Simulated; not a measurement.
# CH4N2OSi at 2 levels of theory: results, times and hardware

CH4N2OSi (SMILES N=C1O[SiH]1N) has 9 atoms, and is taken here as neutral and with spin multiplicity 3, which need not be its ground state. A run at the ωB97/def2-TZVPP level (222 basis functions) finished in 79 s, on 2 threads of an Arm Neoverse V1.

Neighbour distances include: Si–O 1.69 Å, Si–N 1.68 Å, Si–C 1.79 Å, C–O 1.42 Å. Single point with forces, run with an electronic-structure code. Settings: def2-TZVPP (222 functions); unrestricted. ωB97 took 79 s on 2 threads of an Arm Neoverse V1. Result: energy −514.62608 hartree, dipole 3.49 D.

Another geometry was used too. Neighbour distances include: Si–O 1.97 Å, Si–N 1.60 Å, Si–C 1.85 Å, C–O 1.50 Å. No bond of normal length joins CH3N2OSi and H, which come within 1.78 Å. The geometry need not be a minimum. Single point, computed with an electronic-structure code. Settings: 6-31G* (82 functions); restricted open-shell. BLYP-D3(BJ) took 6.0 s on 2 threads of an Arm Neoverse V1. Result: energy −514.44517 hartree.

The ωB97/def2-TZVPP run was launched with `dft run in.yaml --threads 2 --pin off --events-out ev --progress --plain --max-ram 4352MiB`.

Times are wall-clock times, each measured once on a shared host, where other jobs can slow it. The program was a development build of December 2026, and later builds may differ in speed. Unless noted, its times include a search for a lower state from other starts. The results hold for the settings shown, and need not be converged.
